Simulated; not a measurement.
# What HF and r²SCAN cost for C6H3Ga

C6H3Ga has 10 atoms, and is taken here as neutral and with spin multiplicity 1. A run at the r²SCAN-D4/def2-SVP level (131 basis functions) finished in 2.3 s, on 2 threads of an Arm Neoverse V2. Every run below took under ten seconds.

Neighbour distances: C–C 1.21 to 1.35 Å, C–H 1.05 Å. No bond of normal length joins C6H2, Ga and H, which come within 1.96 Å. Single points, computed with an electronic-structure code. Each one ran with 2 threads of an Arm Neoverse V2.

| Method | Basis | Energy (hartree) | HOMO–LUMO gap (eV) | Wall time | Notes |
| --- | --- | --- | --- | --- | --- |
| r²SCAN-D4 | def2-SVP (131 functions) | −2154.46928 | 2.02 | 2.3 s | no search from other starts |
| HF | STO-3G (51 functions) | −2126.63236 | – | 1.7 s |  |

No ratio is drawn from the two times, since the runs differ in settings.

The r²SCAN-D4/def2-SVP run was launched with `dft run input.yaml --threads 2 --pin off --max-ram 6090MiB --events-out events.jsonl --progress --plain --runs-dir runs`.

Times are wall-clock times, each measured once on a shared host, where other jobs can slow it. The times of the program are those of a development build of December 2026. Unless noted, its times include a search for a lower state from other starts. The results hold for the settings shown, and need not be converged.
